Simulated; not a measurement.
The cost of calculations on BiF3

BiF3 has 4 atoms, and is taken here as neutral and with spin multiplicity 3, which need not be its ground state. A run at the CCSD(T)/def2-TZVPP level (143 basis functions) needed 2.8 min, on 4 threads of an Arm Neoverse V1, building on an earlier run.

Neighbour distances: Bi–F 2.05 to 2.40 Å. Single points, computed with an electronic-structure code. Settings: unrestricted; no search from other starts; core potential; started from an earlier run. Each one ran with 4 threads of an Arm Neoverse V1.

Method     Basis                       Energy (hartree)  Correlation energy (hartree)  Wall time  Notes
PBE-D4     def2-TZVP (143 functions)   −514.00580        –                             1.6 s
revPBE-D4  def2-TZVP (143 functions)   −514.23662        –                             1.6 s
B97M-V     def2-TZVP (143 functions)   −514.13099        –                             6.0 s
r²SCAN-D4  def2-TZVP (143 functions)   −514.22695        –                             3.6 s
B3LYP-D4   def2-TZVP (143 functions)   −514.31894        –                             2.2 s
BHLYP-D4   def2-TZVP (143 functions)   −514.00156        –                             3.2 s
PBE0-D4    def2-TZVP (143 functions)   −513.95211        –                             2.3 s
PBE-QIDH   def2-TZVP (143 functions)   −513.67017        –                             4.2 s      7 frozen orbitals
MP2        def2-TZVP (143 functions)   −513.07480        −1.13067                      2.4 s      7 frozen orbitals
RPA@PBE    def2-TZVP (143 functions)   −513.51506        −1.67449                      3.6 s      7 frozen orbitals
CCSD(T)    def2-TZVPP (143 functions)  −513.09412        −1.14998                      2.8 min    7 frozen orbitals

No ratio to PBE-D4/def2-TZVP is drawn for the higher levels, because of different settings or a start from an earlier run.

The CCSD(T)/def2-TZVPP run was launched with:
    dft run in.yaml --threads 4 --pin off --events-out ev --progress --plain --max-ram 3916MiB

Each time is the wall time of a single run on a host shared with other jobs, which makes it rough. The times of the program are those of a development build of December 2026. The results hold for the settings shown, and need not be converged.
